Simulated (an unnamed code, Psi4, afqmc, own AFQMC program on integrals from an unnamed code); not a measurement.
# The cost of calculations on CHN

CHN has 3 atoms, and is taken here with a charge of +1 and with spin multiplicity 2. A run at the CCSD(T)/def2-QZVPP level (144 basis functions) needed 6.0 s in the unnamed code, on 4 threads of an Arm Neoverse V2.

Neighbour distances: C–N 1.16 Å, N–H 1.00 Å. Single points, run with the unnamed code.

| Method | Basis | Energy (hartree) | Correlation energy (hartree) | Wall time | Hardware | Notes |
| --- | --- | --- | --- | --- | --- | --- |
| PBE | cc-pVDZ (33 functions) | −92.85330 | – | 0.39 s | 1 thread, AMD EPYC 7B13 (Zen 3) | unrestricted |
| revPBE | cc-pVDZ (33 functions) | −92.94815 | – | 0.42 s | 1 thread, AMD EPYC 7B13 (Zen 3) | unrestricted |
| B97M-V | cc-pVDZ (33 functions) | −92.95320 | – | 1.3 s | 1 thread, AMD EPYC 7B13 (Zen 3) | unrestricted |
| r²SCAN | cc-pVDZ (33 functions) | −92.91416 | – | 0.81 s | 1 thread, AMD EPYC 7B13 (Zen 3) | unrestricted |
| HF | cc-pVDZ (33 functions) | −92.47227 | – | 0.16 s | 1 thread, AMD EPYC 7B13 (Zen 3) | unrestricted |
| B3LYP | cc-pVDZ (33 functions) | −92.96232 | – | 0.54 s | 1 thread, AMD EPYC 7B13 (Zen 3) | unrestricted |
| PBE0 | cc-pVDZ (33 functions) | −92.85360 | – | 0.45 s | 1 thread, AMD EPYC 7B13 (Zen 3) | unrestricted |
| ωB97M-V | cc-pVDZ (33 functions) | −92.93293 | – | 1.3 s | 1 thread, AMD EPYC 7B13 (Zen 3) | unrestricted |
| B2PLYP | cc-pVDZ (33 functions) | −92.88074 | – | 0.88 s | 1 thread, AMD EPYC 7B13 (Zen 3) | 2 frozen orbitals; unrestricted |
| MP2 | 6-31G (20 functions) | −92.57855 | −0.15063 | 0.24 s | 1 thread, Arm Neoverse V1 | no frozen orbitals; unrestricted |
| RPA@PBE | cc-pVDZ (33 functions) | −92.83821 | −0.38983 | 0.60 s | 1 thread, AMD EPYC 7B13 (Zen 3) | 2 frozen orbitals; unrestricted |
| CCSD(T) | cc-pVDZ (33 functions) | −92.73587 | −0.26360 | 1.0 s | 1 thread, AMD EPYC 7B13 (Zen 3) | 2 frozen orbitals; unrestricted |
| CCSD(T) | def2-TZVPP (76 functions) | −92.81436 | −0.31383 | 8.0 s | 1 × NVIDIA H100 + 1 thread, AMD EPYC 7R13 (Zen 3) | 2 frozen orbitals; unrestricted |
| CCSD(T) | def2-QZVPP (144 functions) | −92.83559 | −0.33131 | 6.0 s | 4 threads, Arm Neoverse V2 | 2 frozen orbitals; unrestricted |
| CCSDT(Q) | cc-pVDZ (33 functions) | −92.73908 | −0.26681 | 7.0 s | 1 thread, AMD EPYC 7B13 (Zen 3) | 2 frozen orbitals; unrestricted |
| CCSDTQ | 6-31G (20 functions) | −92.62098 | −0.19306 | 39 s | 1 thread, Arm Neoverse V1 | 2 frozen orbitals; unrestricted |
| full CI | 6-31G (20 functions) | −92.62114 | – | 70 s | 1 thread, Arm Neoverse V1 | 2 frozen orbitals; restricted open-shell |

No ratio to PBE/cc-pVDZ is drawn for the higher levels, because of different hardware or settings or searches for a lower state. ⟨S²⟩ of the unrestricted determinant reaches 1.23, against 0.75 for a pure spin state. CCSDT(Q)/cc-pVDZ lies 3.21 millihartree below CCSD(T)/cc-pVDZ. The T1 diagnostic reaches 0.072, so coupled cluster is less dependable here than usual.

Neighbour distances at the start: C–N 1.13 Å, N–H 1.02 Å. Geometry optimisations, computed with the unnamed code. Settings: unrestricted.

| Method | Basis | Energy (hartree) | Correlation energy (hartree) | Wall time | Hardware | Notes |
| --- | --- | --- | --- | --- | --- | --- |
| PBE-D4 | def2-TZVPP (76 functions) | −92.88532 | – | 2.0 s | 2 threads, Intel Xeon Platinum 8488C (Sapphire Rapids) |  |
| r²SCAN-D4 | def2-TZVPP (76 functions) | −92.94655 | – | 3.5 s | 2 threads, Intel Xeon Platinum 8488C (Sapphire Rapids) |  |
| B3LYP-D4 | def2-TZVPP (76 functions) | −92.99728 | – | 1.9 s | 2 threads, Intel Xeon Platinum 8488C (Sapphire Rapids) |  |
| B2PLYP | def2-TZVPP (76 functions) | −92.92780 | – | 6.4 s | 2 threads, Intel Xeon Platinum 8488C (Sapphire Rapids) | 2 frozen orbitals |
| MP2 | def2-TZVPP (76 functions) | −92.77728 | −0.27413 | 34 s | 1 thread, Intel Xeon at 2.5 GHz (Skylake/Cascade Lake) | 2 frozen orbitals |
| CCSD(T) | cc-pV(T+d)Z | −92.81369 | −0.31435 | 32 s | 2 threads, virtual AMD Turin (Zen 5) | 2 frozen orbitals |

No ratio to PBE-D4/def2-TZVPP is drawn for the higher levels, because of different hardware or settings or possibly different numbers of steps. ⟨S²⟩ of the unrestricted determinant reaches 1.06, against 0.75 for a pure spin state. The T1 diagnostic reaches 0.056, so coupled cluster is less dependable here than usual. A busy host probably lengthened the run of MP2/def2-TZVPP.

Neighbour distances: C–N 1.16 Å, N–H 1.00 Å. Single point, computed with afqmc (an in-house AFQMC program). Settings: cc-pVDZ (33 functions); unrestricted; 9 correlated electrons; integrals made beforehand. AFQMC/HF (phaseless, with the HF trial state; statistical error 2.89 millihartree) result: energy −92.73675 hartree.

Neighbour distances: C–N 1.16 Å, N–H 1.00 Å. Single points, computed with Psi4 1.11. Settings: aug-cc-pVTZ (115 functions); unrestricted.

| Method | Energy (hartree) | Correlation energy (hartree) | Notes |
| --- | --- | --- | --- |
| SVWN5 | −92.18151 | – |  |
| r²SCAN | −92.94171 | – | also forces |
| HF | −92.49753 | – |  |
| PBE0 | −92.87905 | – |  |
| B2PLYP | −92.92379 | – | 2 frozen orbitals; density fitting for correlation |
| MP2 | −92.76872 | −0.27119 | 2 frozen orbitals |
| MP3 | −92.77816 | −0.28062 | 2 frozen orbitals |
| CCSD(T) | −92.81579 | −0.31825 | 2 frozen orbitals |

⟨S²⟩ of the unrestricted determinant reaches 1.14, against 0.75 for a pure spin state. MP2 gives 85 % of the correlation energy of CCSD(T). The T1 diagnostic reaches 0.090, so coupled cluster is less dependable here than usual.

The CCSD(T)/def2-QZVPP run was launched with `dft run in.yaml --threads 4 --pin off --events-out ev --progress --plain --max-ram 9574MiB`.

Each time is the wall time of a single run on a shared host, where other jobs can slow it. Other jobs may have used the GPU too. The times of the unnamed code are those of a development build of December 2026. Unless noted, its times include a search for a lower state from other starts. The results hold for the settings shown, and need not be converged.
